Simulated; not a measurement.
# CH2Al at 11 levels of theory: results, times and hardware

CH2Al has 4 atoms, and is taken here with a charge of +1 and with spin multiplicity 5, which need not be its ground state. A run at the CCSD(T)/def2-QZVPP level (187 basis functions) needed 14 s, on one NVIDIA H100 GPU and 2 threads of an AMD EPYC 7R13 (Zen 3). Every run below took under a minute.

Neighbour distances: Al–C 1.92 Å, Al–H 1.58 Å. Single points, computed with an electronic-structure code. Settings: unrestricted.

| Method | Basis | Energy (hartree) | Correlation energy (hartree) | Wall time | Hardware | Notes |
| --- | --- | --- | --- | --- | --- | --- |
| BLYP | cc-pVDZ (42 functions) | −281.09066 | – | 8.0 s | 1 thread, Intel Xeon at 2.5 GHz |  |
| PBE | cc-pVDZ (42 functions) | −280.90778 | – | 6.5 s | 1 thread, Intel Xeon at 2.5 GHz |  |
| r²SCAN | cc-pVDZ (42 functions) | −281.06106 | – | 11 s | 1 thread, Intel Xeon at 2.5 GHz |  |
| HF | cc-pVDZ (42 functions) | −280.41245 | – | 2.4 s | 1 thread, Intel Xeon at 2.5 GHz |  |
| B3LYP | cc-pVDZ (42 functions) | −281.12268 | – | 2.7 s | 1 thread, Intel Xeon at 2.5 GHz |  |
| PBE0 | cc-pVDZ (42 functions) | −280.93733 | – | 2.6 s | 1 thread, Intel Xeon at 2.5 GHz |  |
| ωB97M-V | cc-pVDZ (42 functions) | −281.05695 | – | 11 s | 1 thread, Intel Xeon at 2.5 GHz |  |
| B2PLYP | cc-pVDZ (42 functions) | −280.93714 | – | 5.5 s | 1 thread, Intel Xeon at 2.5 GHz | 6 frozen orbitals |
| RPA@PBE | cc-pVDZ (42 functions) | −280.65447 | −0.26539 | 7.0 s | 1 thread, Intel Xeon at 2.5 GHz | 6 frozen orbitals |
| CCSD(T) | cc-pVDZ (42 functions) | −280.54998 | −0.13754 | 4.2 s | 1 thread, Intel Xeon at 2.5 GHz | 6 frozen orbitals |
| CCSD(T) | def2-QZVPP (187 functions) | −280.61157 | −0.17138 | 14 s | 1 × NVIDIA H100 + 2 threads, AMD EPYC 7R13 (Zen 3) | 6 frozen orbitals |
| CCSDT(Q) | cc-pVDZ (42 functions) | −280.55132 | −0.13887 | 25 s | 1 thread, Intel Xeon at 2.5 GHz | 6 frozen orbitals |

No ratio to PBE/cc-pVDZ is drawn for the higher levels, because of different hardware or settings or searches for a lower state. CCSDT(Q)/cc-pVDZ lies 1.34 millihartree below CCSD(T)/cc-pVDZ. A busy host probably lengthened the runs of BLYP/cc-pVDZ, HF/cc-pVDZ and B2PLYP/cc-pVDZ.

The CCSD(T)/def2-QZVPP run was launched with `dft run in.yaml --threads 2 --pin off --events-out ev --progress --plain --max-ram 24576MiB --backend cuda --devices 0, --max-vram 18GiB`.

Each time is the wall time of a single run on a host shared with other jobs, which makes it rough. Other jobs may have used the GPU too. The program was a development build of December 2026, and later builds may differ in speed. Unless noted, its times include a search for a lower state from other starts. Results belong to these settings; their convergence is not shown here.
